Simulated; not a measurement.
# Timings for BSi2NH7F: HF and r²SCAN

BSi2NH7F (SMILES FB([SiH3])N[SiH3]) has 12 atoms, and is taken here as neutral and with spin multiplicity 1. A run at the r²SCAN-D4/def2-SVP level (113 basis functions) took 2.0 s, on 2 threads of an Arm Neoverse V2. Every run below took under ten seconds.

Neighbour distances include: Si–N 1.75 Å, B–Si 1.97 Å, B–F 1.34 Å, B–N 1.40 Å. Single points, computed with an electronic-structure code. Each one ran with 2 threads of an Arm Neoverse V2.
- r²SCAN-D4 (def2-SVP, 113 functions; no search from other starts): 2.0 s; energy −762.27114 hartree, HOMO–LUMO gap 6.21 eV
- HF (STO-3G, 40 functions): 0.16 s; energy −751.56195 hartree

No cost ratio is given, since the runs differ in settings.

The r²SCAN-D4/def2-SVP run was launched with `dft run input.yaml --threads 2 --pin off --max-ram 4350MiB --events-out events.jsonl --progress --plain --runs-dir runs`.

Times are wall-clock times, each measured once on a host shared with other jobs, which makes it rough. The program was a development build of December 2026, and later builds may differ in speed. Unless noted, its times include a search for a lower state from other starts. The results hold for the settings shown, and need not be converged.
